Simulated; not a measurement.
# How long does B3LYP take for BN2H5F?

BN2H5F has 9 atoms, and is taken here as neutral and with spin multiplicity 2. A geometry optimisation at the B3LYP/def2-SVP level (81 basis functions) needed 48 s, on 2 threads of an Arm Neoverse V1. Every run below took under a minute.

Neighbour distances at the start: B–N 1.40 Å, F–H 0.93 Å, N–H 1.01 to 1.02 Å. No bond of normal length joins BN2H4 and HF, which come within 2.38 Å. Geometry optimisation, computed with an electronic-structure code. Settings: def2-SVP (81 functions); unrestricted. B3LYP took 48 s on 2 threads of an Arm Neoverse V1. Result: energy −237.04104 hartree, dipole 3.70 D.

Neighbour distances at the start: B–N 1.40 to 1.43 Å, F–H 0.94 Å, N–H 0.99 to 1.00 Å. No bond of normal length joins BN2H4 and HF, which come within 1.87 Å. Geometry optimisation, computed with an electronic-structure code. Settings: 6-31G* (70 functions); unrestricted. HF took 5.8 s on 1 thread of an AMD EPYC 9R45 (Zen 5). Result: energy −235.93983 hartree, dipole 3.61 D.

The B3LYP/def2-SVP run was launched with `dft run input.yaml --threads 2 --pin off --max-ram 3072MiB --backend cpu --events-out ev --progress --plain --runs-dir out`.

Each time is the wall time of a single run on a shared host, where other jobs can slow it. The times of the program are those of a development build of December 2026. Unless noted, its times include a search for a lower state from other starts. The results hold for the settings shown, and need not be converged.
